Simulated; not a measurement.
# Timings for C6H10MnO6: PBE, RPA@PBE and more

C6H10MnO6 has 23 atoms, and is taken here as neutral and with spin multiplicity 6, which need not be its ground state. A run at the RPA@PBE/def2-TZVP level (477 basis functions) took 13 s, on one NVIDIA H100 GPU and 2 threads of an AMD EPYC 7R13 (Zen 3), building on an earlier run. Every run below took under a minute.

Neighbour distances include: Mn–O 2.07 to 2.28 Å, C–O 1.26 to 1.27 Å, C–C 1.40 to 1.41 Å, O–H 0.97 Å. Single points, run with an electronic-structure code. Settings: unrestricted; no search from other starts. Hardware for each run: one NVIDIA H100 GPU and 2 threads of an AMD EPYC 7R13 (Zen 3).
- PBE-D4 (def2-TZVP, 477 functions; density fitting; started from an earlier run; also forces): 8.6 s; energy −1836.43913 hartree, dipole 2.62 D
- r²SCAN-D4 (def2-TZVP, 477 functions; density fitting; started from an earlier run): 13 s; energy −1837.07014 hartree
- HF (STO-3G, 88 functions): 8.5 s; energy −1810.96571 hartree
- PBE0-D4 (def2-TZVP, 477 functions; density fitting; started from an earlier run): 11 s; energy −1836.46906 hartree
- MP2 (def2-TZVP, 477 functions; 17 frozen orbitals; started from an earlier run): 9.5 s; energy −1835.19391 hartree, correlation energy −2.72698 hartree
- RPA@PBE (def2-TZVP, 477 functions; 17 frozen orbitals; started from an earlier run): 13 s; energy −1836.47661 hartree, correlation energy −4.22809 hartree

No ratio to PBE-D4/def2-TZVP is drawn for the higher levels, since the runs differ in settings. ⟨S²⟩ of the unrestricted determinant reaches 9.09, against 8.75 for a pure spin state. A busy host probably lengthened several of these runs.

The RPA@PBE/def2-TZVP run was launched with `dft run in.yaml --threads 2 --pin off --events-out ev --progress --plain --max-ram 32768MiB --backend cuda --devices 0, --max-vram 18GiB`.

Each time is the wall time of a single run on a shared host, where other jobs can slow it. Other jobs may have used the GPU too. The times of the program are those of a development build of December 2026. The results hold for the settings shown, and need not be converged.
